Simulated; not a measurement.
# What PBE and HSE06 cost for AgZn2GaSe4

The system is a crystal of composition AgZn2GaSe4. A run at the HSE06 level (8 atoms, 4×4×4 k mesh) needed 4.5 min, on 4 threads of an AMD EPYC 7R43 (Zen 3).

Cell: 8 atoms, space group I-42m, edges of 6.957 Å, angles of 130.5°, 130.5° and 72.6°, 23.77 Å³ per atom. Single points with forces, stress and bands on a path, computed with an electronic-structure code. Settings: no spin polarisation. Each one ran with 4 threads of an AMD EPYC 7R43 (Zen 3).

| Method | Basis | k mesh | Gap (eV) | Pressure (GPa) | Largest force (eV/Å) | Wall time | Notes |
| --- | --- | --- | --- | --- | --- | --- | --- |
| PBE | PAW, 420 eV | 6×6×6 | 0.76 | 2.1 | 0.151 | 23 s | also fields on a grid |
| r²SCAN | PAW, 500 eV | 6×6×6 | 1.27 | 0.0 | 0.001 | 23 s |  |
| HSE06 | PAW, 420 eV | 4×4×4 | 1.84 | 0.8 | 0.071 | 4.5 min |  |
| PBE0 | PAW, 420 eV | 4×4×4 | 2.45 | 0.7 | 0.076 | 4.6 min | also fields on a grid |

No ratio to PBE is drawn for r²SCAN, HSE06 or PBE0, since the runs differ in settings.

Starting cell: 8 atoms, space group I-42m, edges of 7.050 Å, angles of 130.7°, 130.7° and 72.3°, 24.60 Å³ per atom. Relaxation of cell and atoms, run with an electronic-structure code. Settings: plane waves to 500 eV with PAW; a 6×6×6 k mesh; no spin polarisation. r²SCAN took 76 s on 4 threads of an AMD EPYC 7R43 (Zen 3). Result: relaxed volume 23.77 Å³/atom, gap 1.27 eV.

The HSE06 run was launched with `dft run input.yaml --threads 4 --pin off --max-ram 5529MiB --backend cpu --events-out ev --progress --plain --runs-dir out`.

Times are wall-clock times, each measured once on a host shared with other jobs, which makes it rough. The program was a development build of December 2026, and later builds may differ in speed. Gaps are read on the k mesh, which can miss the band edges. Results belong to these settings; their convergence is not shown here.
